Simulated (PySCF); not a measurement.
# C4H13PSi2 at 2 levels of theory: results, times and hardware

C4H13PSi2 (SMILES C[SiH]1CCC[SiH]1P) has 20 atoms, and is taken here as neutral and with spin multiplicity 1. An NMR calculation at the PBE0/pcSseg-1 level (205 basis functions) finished in 58 s in PySCF, on 1 thread of an Intel Xeon Platinum 8259CL (Cascade Lake).

Neighbour distances include: Si–P 2.27 Å, Si–Si 2.35 Å, Si–C 1.88 to 1.91 Å, C–C 1.54 Å. NMR calculations, computed with PySCF 2.14.0 (with in-house routines). Settings: pcSseg-1 (205 functions); density fitting. Hardware for each run: 1 thread of an Intel Xeon Platinum 8259CL (Cascade Lake).
- KT3: 71 s; mean C shielding 166.6 ppm, mean H shielding 29.78 ppm, HOMO–LUMO gap 5.53 eV
- PBE0 (continuum solvent, tetrahydrofuran): 58 s; mean C shielding 170.8 ppm, mean H shielding 29.70 ppm, HOMO–LUMO gap 7.33 eV

No ratio is drawn from the two times, since the runs differ in settings.

Each time is the wall time of a single run on a host shared with other jobs, which makes it rough. Results belong to these settings; their convergence is not shown here.
